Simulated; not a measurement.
# What PBE and CCSD(T) cost for SnH4O

SnH4O has 6 atoms, and is taken here as neutral and with spin multiplicity 1. A run at the CCSD(T)/def2-TZVPP level (137 basis functions) took 7.0 s, on 2 threads of an Intel Xeon 6975P-C (Granite Rapids). Every run below took under ten seconds.

Neighbour distances: Sn–O 2.45 Å, Sn–H 1.79 Å, O–H 0.96 Å. Single points, computed with an electronic-structure code. Settings: core potential. Each one ran with 2 threads of an Intel Xeon 6975P-C (Granite Rapids).

| Method | Basis | Energy (hartree) | Correlation energy (hartree) | HOMO–LUMO gap (eV) | Wall time | Notes |
| --- | --- | --- | --- | --- | --- | --- |
| LDA | def2-TZVPP (137 functions) | −291.02624 | – | – | 0.45 s |  |
| PBE-D4 | def2-TZVPP (137 functions) | −291.85520 | – | – | 0.75 s |  |
| B97M-V | def2-TZVPP (137 functions) | −291.92022 | – | – | 2.2 s |  |
| r²SCAN-D4 | def2-TZVPP (137 functions) | −291.98191 | – | – | 1.1 s |  |
| B3LYP-D4 | def2-TZVPP (137 functions) | −292.02984 | – | – | 0.85 s |  |
| PBE0-D4 | def2-TZVPP (137 functions) | −291.86421 | – | 4.44 | 0.85 s |  |
| ωB97M-V | def2-TZVPP (137 functions) | −291.85712 | – | – | 2.4 s |  |
| B2PLYP | def2-TZVPP (137 functions) | −291.67935 | – | – | 1.7 s | 5 frozen orbitals |
| MP2 | def2-QZVPP (259 functions) | −291.37799 | −0.81955 | – | 4.6 s | 5 frozen orbitals |
| RPA@PBE | def2-TZVPP (137 functions) | −291.41116 | −0.89008 | – | 1.9 s | 5 frozen orbitals |
| CCSD(T) | def2-TZVPP (137 functions) | −291.16809 | −0.61510 | – | 7.0 s | 5 frozen orbitals |

With matching settings and hardware, B2PLYP/def2-TZVPP took about 0.75 times as long as B97M-V/def2-TZVPP, RPA@PBE/def2-TZVPP about 0.84 times and CCSD(T)/def2-TZVPP about 3.2 times. A ratio under one can come from fewer iterations or a quieter host. No ratio to B97M-V/def2-TZVPP is drawn for B3LYP-D4/def2-TZVPP, PBE0-D4/def2-TZVPP or MP2/def2-QZVPP, because of different settings or a very short run.

The CCSD(T)/def2-TZVPP run was launched with `dft run in.yaml --threads 2 --pin off --events-out ev --progress --plain --max-ram 4352MiB`.

Each time is the wall time of a single run on a host shared with other jobs, which makes it rough. The program was a development build of December 2026, and later builds may differ in speed. Unless noted, its times include a search for a lower state from other starts. Results belong to these settings; their convergence is not shown here.
